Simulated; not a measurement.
How long does PBE0 take for Li5H5?

Li5H5 has 10 atoms, and is taken here as neutral and with spin multiplicity 1. A run at the PBE0-D4/def2-TZVP level (100 basis functions) took 0.95 s, on 4 threads of an Arm Neoverse V2. Every run below took under ten seconds.

Neighbour distances: Li–Li 2.49 to 2.67 Å, Li–H 1.70 to 1.93 Å. Single points, run with an electronic-structure code. Settings: def2-TZVP (100 functions). Each one ran with 4 threads of an Arm Neoverse V2.

Method     Energy (hartree)  HOMO–LUMO gap (eV)  Wall time  Notes
PBE-D4     −40.41952         0.51                0.70 s     no search from other starts; started from an earlier run
r²SCAN-D4  −40.51259         0.80                1.4 s      no search from other starts; started from an earlier run
PBE0-D4    −40.44049         1.38                0.95 s

No ratio to PBE-D4 is drawn for r²SCAN-D4 or PBE0-D4, because of different settings or a start from an earlier run.

The PBE0-D4 run was launched with:
    dft run in.yaml --threads 4 --pin off --events-out ev --progress --plain --max-ram 3916MiB

Times are wall-clock times, each measured once on a shared host, where other jobs can slow it. The program was a development build of December 2026, and later builds may differ in speed. Unless noted, its times include a search for a lower state from other starts. The results hold for the settings shown, and need not be converged.
